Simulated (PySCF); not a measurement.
# The cost of calculations on C3H11GeNSi

C3H11GeNSi (SMILES [SiH3][N]([GeH3])C1CC1) has 17 atoms, and is taken here as neutral and with spin multiplicity 1. An NMR calculation at the PBE0/pcSseg-1 level (188 basis functions) took 20 s in PySCF, on 1 thread of an AMD EPYC 9R14 (Zen 4). Every run below took under a minute.

Neighbour distances include: Ge–N 1.83 Å, Si–N 1.74 Å, C–N 1.44 Å, C–C 1.50 Å. NMR calculations, computed with PySCF 2.14.0 (with in-house routines). Settings: pcSseg-1 (188 functions); density fitting.
- LDA: 22 s on 1 thread of an AMD EPYC 9R45 (Zen 5); mean C shielding 160.1 ppm, mean H shielding 28.11 ppm, HOMO–LUMO gap 4.99 eV
- PBE0: 20 s on 1 thread of an AMD EPYC 9R14 (Zen 4); mean C shielding 166.5 ppm, mean H shielding 28.82 ppm, HOMO–LUMO gap 7.34 eV

No cost ratio is given, since the runs differ in hardware.

Each time is the wall time of a single run on a host shared with other jobs, which makes it rough. The results hold for the settings shown, and need not be converged.
